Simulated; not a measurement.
# What HF and r²SCAN cost for C5H11Na

C5H11Na (SMILES CC(C)[CH](C)[Na]) has 17 atoms, and is taken here as neutral and with spin multiplicity 1. A run at the r²SCAN-D4/def2-SVP level (140 basis functions) finished in 3.3 s, on 2 threads of an Arm Neoverse V2.

Neighbour distances: Na–C 2.32 Å, C–C 1.53 Å, C–H 1.09 to 1.11 Å. Single points, run with an electronic-structure code. Each run used 2 threads of an Arm Neoverse V2.
- r²SCAN-D4 (def2-SVP, 140 functions; no search from other starts): 3.3 s; energy −359.04678 hartree
- HF (STO-3G, 45 functions): 0.22 s; energy −353.24799 hartree

No cost ratio is given, since the runs differ in settings.

The r²SCAN-D4/def2-SVP run was launched with `dft run input.yaml --threads 2 --pin off --max-ram 4350MiB --events-out events.jsonl --progress --plain --runs-dir runs`.

Times are wall-clock times, each measured once on a shared host, where other jobs can slow it. The times of the program are those of a development build of December 2026. Unless noted, its times include a search for a lower state from other starts. Results belong to these settings; their convergence is not shown here.
